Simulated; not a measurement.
# Sr4S5: results and run times by method

Sr4S5 has 9 atoms, and is taken here as neutral and with spin multiplicity 1. A run at the RPA@PBE/def2-TZVP level (317 basis functions) finished in 22 s, on 4 threads of an Arm Neoverse V1, building on an earlier run.

Neighbour distances: Sr–Sr 3.88 to 4.26 Å, Sr–S 2.78 to 2.94 Å, S–S 2.17 Å. Single points, computed with an electronic-structure code. Settings: def2-TZVP (317 functions); no search from other starts; core potential; started from an earlier run. Hardware for each run: 4 threads of an Arm Neoverse V1.

| Method | Energy (hartree) | Correlation energy (hartree) | HOMO–LUMO gap (eV) | Dipole (D) | Wall time | Notes |
| --- | --- | --- | --- | --- | --- | --- |
| LDA | −2107.22791 | – | 2.43 | – | 4.8 s |  |
| PBE-D4 | −2113.61374 | – | 2.42 | 3.73 | 11 s | also forces |
| r²SCAN-D4 | −2114.39015 | – | 2.87 | – | 21 s |  |
| BHLYP-D4 | −2114.23893 | – | 5.17 | – | 19 s |  |
| PBE0-D4 | −2113.74880 | – | 3.94 | – | 21 s |  |
| ωB97M-V | −2114.10635 | – | 6.57 | – | 52 s |  |
| MP2 | −2111.24840 | −1.54607 | – | – | 16 s | 25 frozen orbitals |
| RPA@PBE | −2112.00555 | −2.41415 | – | – | 22 s | 25 frozen orbitals |

No ratio to PBE-D4 is drawn for the higher levels, since the runs differ in settings.

The RPA@PBE run was launched with `dft run in.yaml --threads 4 --pin off --events-out ev --progress --plain --max-ram 4787MiB`.

Times are wall-clock times, each measured once on a host shared with other jobs, which makes it rough. The times of the program are those of a development build of December 2026. The results hold for the settings shown, and need not be converged.
